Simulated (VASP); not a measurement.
# Al3Si13C13N3 at 2 levels of theory: results, times and hardware

The system is a periodic cell of composition Al3Si13C13N3. A run at the HSE06 level (96 atoms, 1×1×1 k mesh) took 4.1 min in VASP, on one NVIDIA H100 GPU and 1 MPI rank on an Intel Xeon Platinum 8481C (Sapphire Rapids).

Cell: 96 atoms, space group P1, edges of 9.255, 10.706 and 10.088 Å, angles of 90°, 10.41 Å³ per atom. Single points with forces and stress, computed with VASP 6.6.1. Settings: plane waves to 520 eV with PAW (Al, C, N, Si); no spin polarisation.

| Method | k mesh | Gap (eV) | Pressure (GPa) | Largest force (eV/Å) | Wall time | Hardware | Notes |
| --- | --- | --- | --- | --- | --- | --- | --- |
| PBEsol | 1×1×1 shifted | 2.05 | 0.3 | 0.047 | 47 min | 1 MPI rank, AMD EPYC 7R43 (Zen 3) | symmetry off |
| HSE06 | 1×1×1 | 2.96 | −1.7 | 0.296 | 4.1 min | 1 × NVIDIA H100 + 1 MPI rank, Intel Xeon Platinum 8481C (Sapphire Rapids) | PRECFOCK = Fast |

No cost ratio is given, since the runs differ in hardware and settings. The time of HSE06 includes a first step with PBE, which took 45 s.

Each step of the HSE06 run was launched with `mpirun -np 1 vasp_gam > vasp.out`.

Each time is the wall time of a single run on a shared host, where other jobs can slow it. Other jobs may have used the GPU too. Gaps are read on the k mesh, which can miss the band edges. The results hold for the settings shown, and need not be converged.
